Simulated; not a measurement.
# The cost of calculations on In9

In9 has 9 atoms, and is taken here as neutral and with spin multiplicity 2. A run at the B3LYP-D4/def2-SVP level (234 basis functions) finished in 65 s, on 4 threads of an Arm Neoverse V1, building on an earlier run.

Neighbour distances: In–In 2.85 to 3.50 Å. Single points, computed with an electronic-structure code. Settings: def2-SVP (234 functions); unrestricted; no search from other starts; core potential. Each one ran with 4 threads of an Arm Neoverse V1.

| Method | Energy (hartree) | Wall time | Notes |
| --- | --- | --- | --- |
| PBE-D4 | −1711.58501 | 34 s | started from an earlier run |
| B3LYP-D4 | −1712.13300 | 65 s | started from an earlier run |
| PBE0-D4 | −1711.52935 | 71 s |  |

No ratio to PBE-D4 is drawn for B3LYP-D4 or PBE0-D4, because of different settings or a start from an earlier run.

The B3LYP-D4 run was launched with `dft run in.yaml --threads 4 --pin off --events-out ev --progress --plain --max-ram 6963MiB`.

Each time is the wall time of a single run on a shared host, where other jobs can slow it. The times of the program are those of a development build of December 2026. Results belong to these settings; their convergence is not shown here.
